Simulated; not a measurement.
# Timings for BeSb2Se4: PBE and r²SCAN

The system is a crystal of composition BeSb2Se4. A run at the r²SCAN level (7 atoms, 8×8×4 k mesh) needed 97 s, on 1 thread of an Arm Neoverse V2.

Starting cell: 7 atoms, space group C2/m, edges of 6.792, 6.792 and 6.830 Å, angles of 99.8°, 99.8° and 33.7°, 24.59 Å³ per atom. Relaxation of cell and atoms, computed with an electronic-structure code. Settings: plane waves to 420 eV with PAW; a 3×3×2 k mesh; no spin polarisation. PBE took 56 s on 1 thread of an Arm Neoverse V2. Result: relaxed volume 26.93 Å³/atom, gap 1.23 eV.

Another cell: 7 atoms, space group C2/m, edges of 6.656, 6.656 and 8.262 Å, angles of 111.4°, 111.4° and 34.7°, 27.52 Å³ per atom. Single point with forces and stress, run with an electronic-structure code. Settings: plane waves to 500 eV with PAW; an 8×8×4 k mesh; no spin polarisation. r²SCAN took 97 s on 1 thread of an Arm Neoverse V2. Result: gap 1.19 eV, pressure −0.9 GPa, largest force 0.289 eV/Å.

The r²SCAN run was launched with `dft run input.yaml --threads 1 --pin off --max-ram 2560MiB --backend cpu --events-out ev --progress --plain --runs-dir out`.

Times are wall-clock times, each measured once on a shared host, where other jobs can slow it. The program was a development build of December 2026, and later builds may differ in speed. Gaps are read on the k mesh, which can miss the band edges. Results belong to these settings; their convergence is not shown here.
